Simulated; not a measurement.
# Timings for CH3AlOTe: HF and r²SCAN

CH3AlOTe has 7 atoms, and is taken here as neutral and with spin multiplicity 1. A run at the r²SCAN-D4/def2-SVP level (87 basis functions) needed 3.6 s, on 1 thread of an Arm Neoverse V1. Every run below took under ten seconds.

Neighbour distances include: Al–Te 2.70 Å, C–Te 2.03 Å, Al–O 1.81 Å, Al–C 2.40 Å. Single points, computed with an electronic-structure code. Each one ran with 1 thread of an Arm Neoverse V1.
- r²SCAN-D4 (def2-SVP, 87 functions; no search from other starts; core potential): 3.6 s; energy −625.45681 hartree
- HF (STO-3G, 49 functions): 0.62 s; energy −6899.18622 hartree

No cost ratio is given, since the runs differ in settings.

The r²SCAN-D4/def2-SVP run was launched with `dft run input.yaml --threads 1 --pin off --max-ram 2610MiB --events-out events.jsonl --progress --plain --runs-dir runs`.

Each time is the wall time of a single run on a shared host, where other jobs can slow it. The program was a development build of December 2026, and later builds may differ in speed. Unless noted, its times include a search for a lower state from other starts. Results belong to these settings; their convergence is not shown here.
